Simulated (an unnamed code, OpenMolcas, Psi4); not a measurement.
# Si4H10: results and run times by method

Si4H10 has 14 atoms, and is taken here with a charge of +1 and with spin multiplicity 2. A run at the CCSD(T)/def2-SVP level (122 basis functions) needed 9.9 s in the unnamed code, on 8 threads of an Arm Neoverse V2.

Neighbour distances: Si–Si 2.36 to 2.46 Å, Si–H 1.48 to 1.50 Å. Single points, computed with the unnamed code. Settings: def2-SVP (122 functions); unrestricted. Hardware for each run: 8 threads of an Arm Neoverse V2.

| Method | Energy (hartree) | Correlation energy (hartree) | Wall time | Notes |
| --- | --- | --- | --- | --- |
| BLYP | −1163.22628 | – | 1.4 s |  |
| PBE | −1162.64765 | – | 1.3 s |  |
| r²SCAN | −1163.16073 | – | 3.6 s |  |
| HF | −1160.86179 | – | 1.5 s |  |
| B3LYP | −1163.35598 | – | 1.6 s |  |
| PBE0-D4 | −1162.78281 | – | 1.6 s |  |
| ωB97M-V | −1163.13660 | – | 6.9 s |  |
| B2PLYP | −1162.73326 | – | 1.9 s | 20 frozen orbitals |
| MP2 | −1161.25448 | −0.39270 | 1.1 s | 20 frozen orbitals |
| RPA@PBE | −1161.64180 | −0.83459 | 2.4 s | 20 frozen orbitals |
| CCSD(T) | −1161.35734 | −0.49555 | 9.9 s | 20 frozen orbitals |

No ratio to PBE is drawn for the higher levels, because of different settings or searches for a lower state. MP2 gives 79 % of the correlation energy of CCSD(T).

Another geometry was used too. Neighbour distances: Si–Si 2.34 Å, Si–H 1.49 Å. Single points, computed with Psi4 1.11. Settings: 6-31G* (92 functions); unrestricted.

| Method | Energy (hartree) | Correlation energy (hartree) | Hardware | Notes |
| --- | --- | --- | --- | --- |
| PBE | −1162.91502 | – | 1 thread, Intel Xeon 6975P-C (Granite Rapids) | also forces |
| r²SCAN | −1163.42359 | – | 1 thread, Intel Xeon 6975P-C (Granite Rapids) | also forces |
| HF | −1161.12254 | – | 1 thread, AMD EPYC 9R45 (Zen 5) | also forces |
| B3LYP | −1163.62174 | – | 1 thread, Intel Xeon 6975P-C (Granite Rapids) |  |
| B2PLYP | −1162.97023 | – | 1 thread, Intel Xeon Platinum 8175M (Skylake) | 20 frozen orbitals; density fitting for correlation |
| MP2 | −1161.42897 | −0.30642 | 1 thread, AMD EPYC 9R45 (Zen 5) | 20 frozen orbitals |
| MP3 | −1161.49004 | −0.36750 | 1 thread, Intel Xeon Platinum 8175M (Skylake) | 20 frozen orbitals |
| CCSD(T) | −1161.52236 | −0.39982 | 1 thread, AMD EPYC 9R45 (Zen 5) | 20 frozen orbitals |

MP2 gives 77 % of the correlation energy of CCSD(T).

The geometry is the same as just above. Single points, run with OpenMolcas 26.06. Settings: 6-31G* (92 functions). Each one ran with 1 thread of an Arm Neoverse V1.

| Method | Energy (hartree) | Notes |
| --- | --- | --- |
| PBE | −1162.91502 | unrestricted |
| r²SCAN | −1163.42332 | unrestricted |
| HF | −1161.12254 | unrestricted |
| B3LYP | −1163.62174 | unrestricted |
| CCSD(T) | −1161.52239 | 20 frozen orbitals; restricted open-shell |

The CCSD(T)/def2-SVP run was launched with `dft run in.yaml --threads 8 --pin off --max-ram 17400MiB --events-out events.jsonl --progress --plain --runs-dir runs`.

Times are wall-clock times, each measured once on a host shared with other jobs, which makes it rough. The times of the unnamed code are those of a development build of December 2026. Unless noted, its times include a search for a lower state from other starts. Results belong to these settings; their convergence is not shown here.
